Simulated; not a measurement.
# The cost of calculations on C2H8O4Ti

C2H8O4Ti has 15 atoms, and is taken here as neutral and with spin multiplicity 1. A run at the CCSD(T)/def2-TZVP level (268 basis functions) finished in 93 s, on 8 threads of an Intel Xeon 6975P-C (Granite Rapids). Every run below took under five minutes.

Neighbour distances: Ti–O 1.75 to 1.83 Å, C–C 1.40 Å, O–H 0.96 Å, C–H 1.09 to 1.31 Å. No bond of normal length joins TiH3O4 and C2H5, which come within 1.37 Å. The geometry comes from a search for a transition state. Single points, run with an electronic-structure code. Each run used 8 threads of an Intel Xeon 6975P-C (Granite Rapids).

| Method | Basis | Energy (hartree) | Dipole (D) | Wall time | Notes |
| --- | --- | --- | --- | --- | --- |
| LDA | def2-TZVPP | −1226.78064 | 1.47 | 1.4 s | also forces |
| PBE-D4 | def2-TZVPP | −1231.07132 | 1.55 | 1.8 s | also forces |
| B97M-V | def2-TZVPP | −1231.37929 | 1.84 | 6.1 s | also forces |
| r²SCAN-D4 | def2-TZVPP | −1231.47800 | 1.70 | 3.0 s | also forces |
| B3LYP-D4 | def2-TZVPP | −1231.72855 | 1.84 | 3.6 s | also forces |
| PBE0-D4 | def2-TZVPP | −1231.06376 | 1.82 | 3.7 s | also forces |
| ωB97M-V | def2-TZVPP | −1231.47664 | 1.94 | 6.8 s | also forces |
| B2PLYP | def2-TZVPP | −1231.25641 | – | 4.7 s |  |
| MP2 | def2-TZVPP | −1230.27385 | – | 3.4 s |  |
| CCSD(T) | def2-TZVP (268 functions) | −1230.28804 | – | 93 s |  |

On like hardware and at like settings, r²SCAN-D4/def2-TZVPP took about 1.6 times as long as PBE-D4/def2-TZVPP, and ωB97M-V/def2-TZVPP about 3.8 times. No ratio to PBE-D4/def2-TZVPP is drawn for B2PLYP/def2-TZVPP, MP2/def2-TZVPP or CCSD(T)/def2-TZVP, since the runs differ in settings.

The CCSD(T)/def2-TZVP run was launched with `dft run input.yaml --threads 8 --pin off --max-ram 18432MiB --backend cpu --events-out ev --progress --plain --runs-dir out`.

Each time is the wall time of a single run on a shared host, where other jobs can slow it. The times of the program are those of a development build of December 2026. Unless noted, its times include a search for a lower state from other starts. Results belong to these settings; their convergence is not shown here.
